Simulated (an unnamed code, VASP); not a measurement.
# The cost of calculations on WAl30O48

The system is a supercell of composition WAl30O48 with a charge of +1 per cell. A run at the r²SCAN level (79 atoms, 1×1×1 k mesh) finished in 28 s in the unnamed code, on 8 threads of an AMD EPYC 9R14 (Zen 4).

Cell: 79 atoms, edges of 10.361 Å, angles of 55.3°, 8.87 Å³ per atom. Single points with forces, computed with the unnamed code. Settings: a 1×1×1 k mesh; spin-polarised; total moment held. Hardware for each run: 8 threads of an AMD EPYC 9R14 (Zen 4).

| Method | Basis | Gap (eV) | Largest force (eV/Å) | Net moment (μB) | Wall time | Notes |
| --- | --- | --- | --- | --- | --- | --- |
| PBE | PAW (an earlier set), 420 eV | none | 0.021 | 1.00 | 3.3 s | started from an earlier run |
| r²SCAN | PAW (an earlier set), 500 eV | none | 0.289 | 1.00 | 28 s |  |

No cost ratio is given, since the runs differ in settings.

The cell is the same as above. Single point with forces, stress and populations, run with VASP 6.6.1. Settings: plane waves to 580 eV with PAW (Al, O, W_sv); a 1×1×1 k mesh; spin-polarised; total moment held. r²SCAN result: largest force 0.213 eV/Å, net moment 1.00 μB.

The r²SCAN (unnamed code) run was launched with `dft run input.yaml --threads 8 --pin off --max-ram 19783MiB --backend cpu --events-out ev --progress --plain --runs-dir out`.

Each time is the wall time of a single run on a host shared with other jobs, which makes it rough. The unnamed code was a development build of December 2026, and later builds may differ in speed. With spin, its times can include a search for a lower state. The 1×1×1 mesh is coarse, and a denser one would cost more. The results hold for the settings shown, and need not be converged.
